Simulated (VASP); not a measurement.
# Os3: results and run times by method

The system is a slab of composition Os3. A run at the r²SCAN level (3 atoms, 7×7×1 k mesh) took 1.8 min in VASP, with 1 MPI rank on an Intel Xeon. Every run below took under five minutes.

Starting cell: 3 atoms, edges of 2.689, 2.689 and 20.391 Å, angles of 90°, 90° and 120°. Relaxation of the atoms, run with VASP 6.6.1. Settings: plane waves to 520 eV with PAW (Os); a 17×17×1 k mesh; no spin polarisation. LDA took 4.0 min with 1 MPI rank on an AMD EPYC (Zen 3). Result: no gap.

Another structure of this composition: 3 atoms, edges of 2.751, 2.751 and 16.492 Å, angles of 90°, 90° and 60°. Single point with forces and stress, computed with VASP 6.6.1. Settings: plane waves to 580 eV with PAW (Os); a 7×7×1 k mesh; no spin polarisation. r²SCAN took 1.8 min with 1 MPI rank on an Intel Xeon. Result: no gap, largest force 1.637 eV/Å.

The forces show that the atoms are well away from equilibrium. The time of r²SCAN includes a first step with PBE, which took 34 s.

Each step of the r²SCAN run was launched with `mpirun -np 1 vasp_std > vasp.out`.

Each time is the wall time of a single run on a host shared with other jobs, which makes it rough. The results hold for the settings shown, and need not be converged.
